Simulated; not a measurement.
# Timings for CH3FOS: r²SCAN, CCSD(T) and more

CH3FOS (SMILES OSCF) has 7 atoms, and is taken here as neutral and with spin multiplicity 1. A run at the CCSD(T)/def2-TZVP level (148 basis functions) finished in 40 s, on 1 thread of an Arm Neoverse V2.

Neighbour distances include: S–O 1.67 Å, C–S 1.78 Å, C–F 1.37 Å, O–H 0.97 Å. Single points, computed with an electronic-structure code. Each run used 1 thread of an Arm Neoverse V2.

| Method | Basis | Energy (hartree) | Correlation energy (hartree) | HOMO–LUMO gap (eV) | Dipole (D) | Wall time | Notes |
| --- | --- | --- | --- | --- | --- | --- | --- |
| PBE0 | def2-TZVPD (190 functions) | −612.88802 | – | 6.42 | 0.44 | 6.0 s | also forces |
| CCSD(T) | def2-TZVP (148 functions) | −612.39705 | −0.88345 | – | – | 40 s | 8 frozen orbitals |

No ratio is drawn from the two times, since the runs differ in settings.

Another geometry was used too. Neighbour distances include: S–O 1.65 Å, C–S 1.81 Å, C–F 1.37 Å, O–H 0.97 Å. Single point, run with an electronic-structure code. Settings: def2-SVP (75 functions); no search from other starts. r²SCAN-D4 took 1.6 s on 1 thread of an Arm Neoverse V2. Result: energy −612.70168 hartree.

The CCSD(T)/def2-TZVP run was launched with `dft run input.yaml --threads 1 --pin off --max-ram 2610MiB --events-out events.jsonl --progress --plain --runs-dir runs`.

Each time is the wall time of a single run on a shared host, where other jobs can slow it. The times of the program are those of a development build of December 2026. Unless noted, its times include a search for a lower state from other starts. Results belong to these settings; their convergence is not shown here.
